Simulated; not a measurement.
# W14P at 3 levels of theory: results, times and hardware

The system is a supercell of composition W14P. A run at the r²SCAN level (15 atoms, 3×3×3 k mesh) finished in 9.9 s, on 8 threads of an Intel Xeon Platinum 8488C (Sapphire Rapids). Every run below took under a minute.

Cell: 15 atoms, edges of 6.368 Å, angles of 90°, 17.22 Å³ per atom. Single points with forces, computed with an electronic-structure code. Settings: a 3×3×3 k mesh; no spin polarisation. Each one ran with 8 threads of an Intel Xeon Platinum 8488C (Sapphire Rapids).

| Method | Basis | Gap (eV) | Largest force (eV/Å) | Wall time |
| --- | --- | --- | --- | --- |
| LDA | PAW (an earlier set), 420 eV | none | 0.258 | 4.9 s |
| PBEsol | PAW (an earlier set), 420 eV | none | 0.142 | 4.9 s |
| r²SCAN | PAW (an earlier set), 500 eV | none | 0.128 | 9.9 s |

No ratio to LDA is drawn for r²SCAN, since the runs differ in settings.

The r²SCAN run was launched with `dft run input.yaml --threads 8 --pin off --max-ram 18841MiB --backend cpu --events-out ev --progress --plain --runs-dir out`.

Each time is the wall time of a single run on a host shared with other jobs, which makes it rough. The times of the program are those of a development build of December 2026. The results hold for the settings shown, and need not be converged.
